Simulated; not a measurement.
# How long does CCSD(T) take for CH6ClSbSi?

CH6ClSbSi (SMILES C[SiH](Cl)[SbH2]) has 10 atoms, and is taken here as neutral and with spin multiplicity 1. A run at the CCSD(T)/def2-TZVPP level (249 basis functions) needed 3.6 min, on 4 threads of an Arm Neoverse V1. Every run below took under five minutes.

Neighbour distances include: Si–Sb 2.57 Å, Si–Cl 2.07 Å, Si–C 1.86 Å, Sb–H 1.71 Å. Single points, run with an electronic-structure code. Each one ran with 4 threads of an Arm Neoverse V1.

| Method | Basis | Energy (hartree) | Correlation energy (hartree) | HOMO–LUMO gap (eV) | Dipole (D) | Wall time | Notes |
| --- | --- | --- | --- | --- | --- | --- | --- |
| BLYP-D4 | def2-TZVPP (249 functions) | −1031.69167 | – | 4.97 | – | 2.7 s | core potential |
| revPBE-D4 | def2-TZVPP (249 functions) | −1031.67576 | – | 5.04 | – | 2.7 s | core potential |
| B97M-V | def2-TZVPP (249 functions) | −1031.57175 | – | 5.34 | – | 12 s | core potential |
| r²SCAN-D4 | def2-TZVPP (249 functions) | −1031.77688 | – | 5.48 | 1.59 | 6.5 s | core potential; also forces |
| BHLYP-D4 | def2-TZVPP (249 functions) | −1031.68144 | – | 8.39 | – | 4.2 s | core potential |
| HSE06-D4 | def2-TZVPP (249 functions) | −1031.43328 | – | 6.02 | – | 4.6 s | core potential |
| PBE0-D4 | def2-TZVPP (249 functions) | −1031.45281 | – | 6.77 | – | 4.4 s | core potential |
| B2PLYP | def2-TZVPP (249 functions) | −1031.25776 | – | – | – | 7.5 s | 15 frozen orbitals; core potential |
| MP2 | def2-QZVPP (459 functions) | −1030.30832 | −1.12900 | – | – | 25 s | 15 frozen orbitals; core potential |
| RPA@PBE | def2-TZVPP (249 functions) | −1030.46094 | −1.36243 | – | – | 7.0 s | 15 frozen orbitals; core potential |
| CCSD(T) | def2-TZVPP (249 functions) | −1030.07790 | −0.92400 | – | – | 3.6 min | 15 frozen orbitals; core potential |
| CCSDT | STO-3G (56 functions) | −7032.71346 | −0.17700 | – | – | 44 s | no frozen orbitals |

At the same numerical settings on the same kind of machine, B2PLYP/def2-TZVPP took about 2.8 times as long as BLYP-D4/def2-TZVPP, RPA@PBE/def2-TZVPP about 2.6 times and CCSD(T)/def2-TZVPP about 80 times. No ratio to BLYP-D4/def2-TZVPP is drawn for r²SCAN-D4/def2-TZVPP, MP2/def2-QZVPP or CCSDT/STO-3G, since the runs differ in settings.

The CCSD(T)/def2-TZVPP run was launched with `dft run in.yaml --threads 4 --pin off --events-out ev --progress --plain --max-ram 10444MiB`.

Times are wall-clock times, each measured once on a host shared with other jobs, which makes it rough. The times of the program are those of a development build of December 2026. Unless noted, its times include a search for a lower state from other starts. Results belong to these settings; their convergence is not shown here.
